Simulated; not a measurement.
C11H11NO3W at 8 levels of theory: results, times and hardware

C11H11NO3W has 27 atoms, and is taken here as neutral and with spin multiplicity 3, which need not be its ground state. A run at the RPA@PBE/def2-TZVP level (571 basis functions) finished in 15 s, on one NVIDIA H100 GPU and 2 threads of an AMD EPYC 7R13 (Zen 3), building on an earlier run. Every run below took under a minute.

Neighbour distances include: W–C 1.97 to 2.79 Å, C–O 1.17 to 1.18 Å, C–N 1.37 to 1.46 Å, C–C 1.39 to 1.47 Å. Single points, run with an electronic-structure code. Settings: def2-TZVP (571 functions); unrestricted; no search from other starts; core potential; started from an earlier run. Each one ran with one NVIDIA H100 GPU and 2 threads of an AMD EPYC 7R13 (Zen 3).

Method      Energy (hartree)  Correlation energy (hartree)  Wall time  Notes
PBE-D4      −772.86156        –                             6.5 s      density fitting
r²SCAN-D4   −773.28278        –                             11 s       density fitting
B3LYP-D4    −773.67477        –                             9.0 s      density fitting
PBE0-D4     −772.81085        –                             5.5 s      density fitting
r²SCAN0-D4  −773.10763        –                             8.5 s      density fitting
PBE-QIDH    −772.54135        –                             10 s       15 frozen orbitals; density fitting
MP2         −771.69322        −3.08292                      11 s       15 frozen orbitals
RPA@PBE     −773.06710        −4.65961                      15 s       15 frozen orbitals

No ratio to PBE-D4 is drawn for the higher levels, because of different settings or a start from an earlier run.

The RPA@PBE run was launched with:
    dft run in.yaml --threads 2 --pin off --events-out ev --progress --plain --max-ram 22528MiB --backend cuda --devices 0, --max-vram 18GiB

Times are wall-clock times, each measured once on a shared host, where other jobs can slow it. Other jobs may have used the GPU too. The times of the program are those of a development build of December 2026. Results belong to these settings; their convergence is not shown here.
